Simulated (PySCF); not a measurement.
Timings for C5H6F2O2: KT3, PBE0 and more

C5H6F2O2 (SMILES CCOC(=O)C=C(F)F) has 15 atoms, and is taken here as neutral and with spin multiplicity 1. An NMR calculation at the PBE0/pcSseg-2 level (408 basis functions) needed 5.0 min in PySCF, on 2 threads of an Intel Xeon at 2.5 GHz. Every run below took under ten minutes.

Neighbour distances: C–F 1.30 to 1.31 Å, C–O 1.21 to 1.43 Å, C–C 1.33 to 1.51 Å, C–H 1.08 to 1.09 Å. NMR calculations, computed with PySCF 2.14.0 (with in-house routines). Settings: pcSseg-2 (408 functions); density fitting. Hardware for each run: 2 threads of an Intel Xeon at 2.5 GHz.

Method   Mean C shielding (ppm)  Mean H shielding (ppm)  HOMO–LUMO gap (eV)  Wall time  Notes
KT3      86.2                    28.77                   4.65                4.8 min
B97-2    84.0                    28.77                   6.69                3.3 min
PBE0     83.2                    28.65                   7.01                5.0 min    also field gradients
ωB97X-D  82.5                    28.77                   10.66               4.0 min

At the same numerical settings on the same kind of machine, ωB97X-D took about 0.84 times as long as KT3. A ratio under one can come from fewer iterations or a quieter host. No ratio to KT3 is drawn for PBE0, since the runs differ in settings.

Times are wall-clock times, each measured once on a host shared with other jobs, which makes it rough. The results hold for the settings shown, and need not be converged.
